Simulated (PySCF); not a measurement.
# Timings for C7H11Tm: HF and B3LYP

C7H11Tm has 19 atoms, and is taken here as neutral and with spin multiplicity 1. A run at the B3LYP level (186 basis functions) needed 14 s in PySCF, on 4 threads of an Arm Neoverse V1, building on an earlier run. Every run below took under a minute.

Neighbour distances: Tm–C 2.36 to 2.66 Å, C–C 1.41 to 1.42 Å, C–H 1.09 to 1.11 Å. Single points with forces, run with PySCF 2.14.0. Settings: Tm lcecp-1-SVP with ECP58, C def2-SVP, H def2-SVP (186 functions); density fitting; 12 f electrons in the core, outside the multiplicity; started from an earlier run. Each one ran with 4 threads of an Arm Neoverse V1.

| Method | Energy (hartree) | HOMO–LUMO gap (eV) | Dipole (D) | Wall time |
| --- | --- | --- | --- | --- |
| HF | −309.67532 | 9.82 | 1.58 | 6.9 s |
| B3LYP | −312.01591 | 3.98 | 1.27 | 14 s |

No cost ratio is given, because of a start from an earlier run.

The B3LYP run was launched with `OMP_NUM_THREADS=4 python run.py`.

Times are wall-clock times, each measured once on a host shared with other jobs, which makes it rough. Results belong to these settings; their convergence is not shown here.
